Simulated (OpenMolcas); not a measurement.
# What MN15-L and mPW1PW91 cost for C3H5N

C3H5N has 9 atoms, and is taken here with a charge of −1 and with spin multiplicity 2. A run at the mPW1PW91/pcseg-2 level (190 basis functions) needed 75 s in OpenMolcas, on 1 thread of an Arm Neoverse V1. Every run below took under five minutes.

Neighbour distances: C–N 1.16 to 1.42 Å, C–C 1.52 Å, C–H 1.09 Å. Single points, run with OpenMolcas 26.06. Settings: unrestricted; RICD fitting.
- MN15-L (def2-TZVP, 154 functions; also forces): 4.1 min on 1 thread of an Arm Neoverse V2; energy −171.85085 hartree
- mPW1PW91 (pcseg-2, 190 functions): 75 s on 1 thread of an Arm Neoverse V1; energy −171.99504 hartree

No cost ratio is given, since the runs differ in hardware and settings. The highest filled level lies above zero in at least one run, where the extra charge is then held only by the finite basis.

The mPW1PW91/pcseg-2 run was launched with `pymolcas job.inp > job.log`.

Each time is the wall time of a single run on a host shared with other jobs, which makes it rough. The results hold for the settings shown, and need not be converged.
